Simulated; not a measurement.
# Ru2Pt4: results and run times by method

Ru2Pt4 has 6 atoms, and is taken here with a charge of +1 and with spin multiplicity 2. A run at the PBE-QIDH/def2-TZVP level (240 basis functions) finished in 3.6 min, on 4 threads of an Arm Neoverse V1, building on an earlier run. Every run below took under five minutes.

Neighbour distances: Pt–Pt 2.50 to 2.63 Å, Ru–Pt 2.33 to 3.41 Å, Ru–Ru 2.31 Å. Single points, computed with an electronic-structure code. Settings: def2-TZVP (240 functions); unrestricted; no search from other starts; core potential; started from an earlier run. Hardware for each run: 4 threads of an Arm Neoverse V1.
- PBE-D4 (also forces): 54 s; energy −667.32464 hartree
- r²SCAN-D4: 2.0 min; energy −667.32862 hartree
- BHLYP-D4: 2.3 min; energy −666.06728 hartree
- PBE0-D4: 2.5 min; energy −666.91658 hartree
- PBE-QIDH (no frozen orbitals): 3.6 min; energy −665.89126 hartree

No ratio to PBE-D4 is drawn for the higher levels, since the runs differ in settings. ⟨S²⟩ of the unrestricted determinant reaches 4.56, against 0.75 for a pure spin state.

The PBE-QIDH run was launched with `dft run in.yaml --threads 4 --pin off --events-out ev --progress --plain --max-ram 4787MiB`.

Times are wall-clock times, each measured once on a host shared with other jobs, which makes it rough. The times of the program are those of a development build of December 2026. The results hold for the settings shown, and need not be converged.
